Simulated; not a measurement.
# Ga2NH4Cl: results and run times by method

Ga2NH4Cl has 8 atoms, and is taken here as neutral and with spin multiplicity 1. A run at the r²SCAN-D4/def2-SVP level (116 basis functions) finished in 1.2 s, on 2 threads of an Intel Xeon 6975P-C (Granite Rapids). Every run below took under ten seconds.

Neighbour distances: Ga–Cl 2.32 to 2.47 Å, Ga–N 2.40 Å, N–H 1.02 to 1.04 Å. No bond of normal length joins Ga2NH3Cl and H, which come within 1.67 Å. Single points, run with an electronic-structure code. Hardware for each run: 2 threads of an Intel Xeon 6975P-C (Granite Rapids).

| Method | Basis | Energy (hartree) | HOMO–LUMO gap (eV) | Wall time | Notes |
| --- | --- | --- | --- | --- | --- |
| r²SCAN-D4 | def2-SVP (116 functions) | −4366.34927 | 2.40 | 1.2 s | no search from other starts |
| HF | STO-3G (54 functions) | −4312.28326 | – | 1.2 s |  |

No ratio is drawn from the two times, since the runs differ in settings.

The r²SCAN-D4/def2-SVP run was launched with `dft run input.yaml --threads 2 --pin off --max-ram 4350MiB --events-out events.jsonl --progress --plain --runs-dir runs`.

Times are wall-clock times, each measured once on a shared host, where other jobs can slow it. The times of the program are those of a development build of December 2026. Unless noted, its times include a search for a lower state from other starts. The results hold for the settings shown, and need not be converged.
